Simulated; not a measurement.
# How long does CCSD(T) take for C7H6BP?

C7H6BP (SMILES Bc1cc(C#C)ccp1) has 15 atoms, and is taken here as neutral and with spin multiplicity 1. A run at the CCSD(T)/def2-SVP level (160 basis functions) needed 1.8 min, on 2 threads of an Arm Neoverse V2. Every run below took under five minutes.

Neighbour distances include: C–P 1.75 to 1.76 Å, C–C 1.21 to 1.43 Å, B–C 1.55 Å, C–H 1.07 to 1.10 Å. Single points, computed with an electronic-structure code. Hardware for each run: 2 threads of an Arm Neoverse V2.

| Method | Basis | Energy (hartree) | Correlation energy (hartree) | HOMO–LUMO gap (eV) | Dipole (D) | Wall time | Notes |
| --- | --- | --- | --- | --- | --- | --- | --- |
| PBE0 | def2-SVPD (232 functions) | −635.65805 | – | 4.40 | 2.22 | 17 s | also forces |
| MP2 | def2-TZVPP (374 functions) | −635.33471 | −1.32194 | – | – | 33 s | 13 frozen orbitals |
| CCSD(T) | def2-SVP (160 functions) | −634.77173 | −1.19664 | – | – | 1.8 min | 13 frozen orbitals |

No ratio to PBE0/def2-SVPD is drawn for MP2/def2-TZVPP or CCSD(T)/def2-SVP, since the runs differ in settings.

Another geometry was used too. Neighbour distances include: C–P 1.74 to 1.76 Å, C–C 1.20 to 1.42 Å, B–C 1.54 Å, C–H 1.05 to 1.08 Å. Single point, run with an electronic-structure code. Settings: def2-SVP (160 functions); no search from other starts. r²SCAN-D4 took 5.7 s on 2 threads of an Arm Neoverse V2. Result: energy −635.93052 hartree, HOMO–LUMO gap 3.07 eV.

The CCSD(T)/def2-SVP run was launched with `dft run input.yaml --threads 2 --pin off --max-ram 5220MiB --events-out events.jsonl --progress --plain --runs-dir runs`.

Times are wall-clock times, each measured once on a shared host, where other jobs can slow it. The program was a development build of December 2026, and later builds may differ in speed. Unless noted, its times include a search for a lower state from other starts. Results belong to these settings; their convergence is not shown here.
